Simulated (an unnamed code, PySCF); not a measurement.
# Timings for C3H4O2: PBE, CCSD(T) and more

C3H4O2 (SMILES C1=COCO1) has 9 atoms, and is taken here as neutral and with spin multiplicity 1. A run at the CCSD(T)/def2-TZVPP level (211 basis functions) took 2.1 min in the unnamed code, on 2 threads of an Arm Neoverse V1.

Neighbour distances: C–O 1.38 to 1.41 Å, C–C 1.32 Å, C–H 1.08 to 1.10 Å. Single points, computed with the unnamed code. Each run used 2 threads of an Arm Neoverse V1.

| Method | Basis | Energy (hartree) | Correlation energy (hartree) | HOMO–LUMO gap (eV) | Dipole (D) | Wall time | Notes |
| --- | --- | --- | --- | --- | --- | --- | --- |
| BLYP-D4 | def2-TZVPP (211 functions) | −267.16788 | – | 4.39 | – | 2.6 s |  |
| revPBE-D4 | def2-TZVPP (211 functions) | −267.16789 | – | 4.43 | – | 2.4 s |  |
| B97M-V | def2-TZVPP (211 functions) | −267.18094 | – | 4.97 | – | 11 s |  |
| r²SCAN-D4 | def2-TZVPP (211 functions) | −267.08413 | – | 4.84 | 0.54 | 6.0 s | also forces |
| HSE06-D4 | def2-TZVPP (211 functions) | −266.91832 | – | 5.89 | – | 3.2 s |  |
| LC-ωPBE | def2-TZVPP (211 functions) | −267.05689 | – | 11.71 | – | 2.8 s |  |
| PBE0-D4 | def2-TZVPP (211 functions) | −266.93171 | – | 6.68 | – | 2.9 s |  |
| PBE-QIDH | def2-TZVPP (211 functions) | −266.88397 | – | – | – | 6.5 s | 5 frozen orbitals |
| MP2 | def2-QZVPP (405 functions) | −266.73201 | −1.01050 | – | – | 27 s | 5 frozen orbitals |
| RPA@PBE | def2-TZVPP (211 functions) | −267.12718 | −1.47577 | – | – | 7.0 s | 5 frozen orbitals |
| CCSD(T) | def2-TZVPP (211 functions) | −266.71372 | −1.00445 | – | – | 2.1 min | 5 frozen orbitals |

At the same numerical settings on the same kind of machine, PBE-QIDH/def2-TZVPP took about 2.5 times as long as BLYP-D4/def2-TZVPP, RPA@PBE/def2-TZVPP about 2.7 times and CCSD(T)/def2-TZVPP about 49 times. No ratio to BLYP-D4/def2-TZVPP is drawn for r²SCAN-D4/def2-TZVPP or MP2/def2-QZVPP, since the runs differ in settings.

Neighbour distances: C–O 1.38 to 1.41 Å, C–C 1.32 Å, C–H 1.08 to 1.10 Å. Single points with forces, computed with PySCF 2.14.0. Hardware for each run: 1 thread of an Intel Xeon at 2.7 GHz.

| Method | Basis | Energy (hartree) | Correlation energy (hartree) | HOMO–LUMO gap (eV) | Dipole (D) | Notes |
| --- | --- | --- | --- | --- | --- | --- |
| PBE | cc-pVDZ (90 functions) | −266.82400 | – | 4.43 | 0.49 |  |
| r²SCAN | pcseg-2 (206 functions) | −267.07863 | – | 4.83 | 0.55 |  |
| HF | def2-SVP (90 functions) | −265.39319 | – | 13.89 | 0.98 |  |
| PBE0 | def2-SVP (90 functions) | −266.61925 | – | 6.79 | 0.69 |  |
| MP2 | def2-SVP (90 functions) | −266.14586 | −0.75267 | – | – | 5 frozen orbitals |

The CCSD(T)/def2-TZVPP run was launched with `dft run in.yaml --threads 2 --pin off --events-out ev --progress --plain --max-ram 4352MiB`.

Each time is the wall time of a single run on a host shared with other jobs, which makes it rough. The unnamed code was a development build of December 2026, and later builds may differ in speed. Unless noted, its times include a search for a lower state from other starts. Results belong to these settings; their convergence is not shown here.
